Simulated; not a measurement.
# C3H7NSi: results and run times by method

C3H7NSi (SMILES NC#CC[SiH3]) has 12 atoms, and is taken here as neutral and with spin multiplicity 1. A run at the CCSD(T)/def2-TZVPP level (264 basis functions) took 1.7 min, on 4 threads of an AMD EPYC 7B13 (Zen 3). Every run below took under five minutes.

Neighbour distances include: Si–C 1.89 Å, C–N 1.35 Å, C–C 1.20 to 1.45 Å, Si–H 1.48 to 1.49 Å. Single points, computed with an electronic-structure code. Each one ran with 4 threads of an AMD EPYC 7B13 (Zen 3).

| Method | Basis | Energy (hartree) | Correlation energy (hartree) | HOMO–LUMO gap (eV) | Dipole (D) | Wall time | Notes |
| --- | --- | --- | --- | --- | --- | --- | --- |
| LDA | def2-TZVPP (264 functions) | −460.05534 | – | 4.80 | – | 1.1 s |  |
| BLYP-D4 | def2-TZVPP (264 functions) | −462.71946 | – | 4.72 | – | 1.8 s |  |
| B97M-V | def2-TZVPP (264 functions) | −462.69536 | – | 5.27 | – | 6.5 s |  |
| r²SCAN-D4 | def2-TZVPP (264 functions) | −462.64599 | – | 5.54 | 1.65 | 3.6 s | also forces |
| HSE06-D4 | def2-TZVPP (264 functions) | −462.43371 | – | 6.07 | – | 2.5 s |  |
| PBE0-D4 | def2-TZVPP (264 functions) | −462.45079 | – | 6.84 | – | 2.5 s |  |
| ωB97X-V | def2-TZVPP (264 functions) | −462.67706 | – | 11.01 | – | 5.5 s |  |
| PBE-QIDH | def2-TZVPP (264 functions) | −462.33074 | – | – | – | 4.3 s | 9 frozen orbitals |
| MP2 | def2-QZVPP (508 functions) | −461.95157 | −0.86507 | – | – | 18 s | 9 frozen orbitals |
| RPA@PBE | def2-TZVPP (264 functions) | −462.36741 | −1.35200 | – | – | 4.0 s | 9 frozen orbitals |
| CCSD(T) | def2-TZVPP (264 functions) | −461.95999 | −0.89013 | – | – | 1.7 min | 9 frozen orbitals |

On like hardware and at like settings, PBE-QIDH/def2-TZVPP took about 3.9 times as long as LDA/def2-TZVPP, RPA@PBE/def2-TZVPP about 3.6 times and CCSD(T)/def2-TZVPP about 91 times. No ratio to LDA/def2-TZVPP is drawn for r²SCAN-D4/def2-TZVPP or MP2/def2-QZVPP, since the runs differ in settings.

The CCSD(T)/def2-TZVPP run was launched with `dft run in.yaml --threads 4 --pin off --events-out ev --progress --plain --max-ram 10444MiB`.

Each time is the wall time of a single run on a host shared with other jobs, which makes it rough. The program was a development build of December 2026, and later builds may differ in speed. Unless noted, its times include a search for a lower state from other starts. Results belong to these settings; their convergence is not shown here.
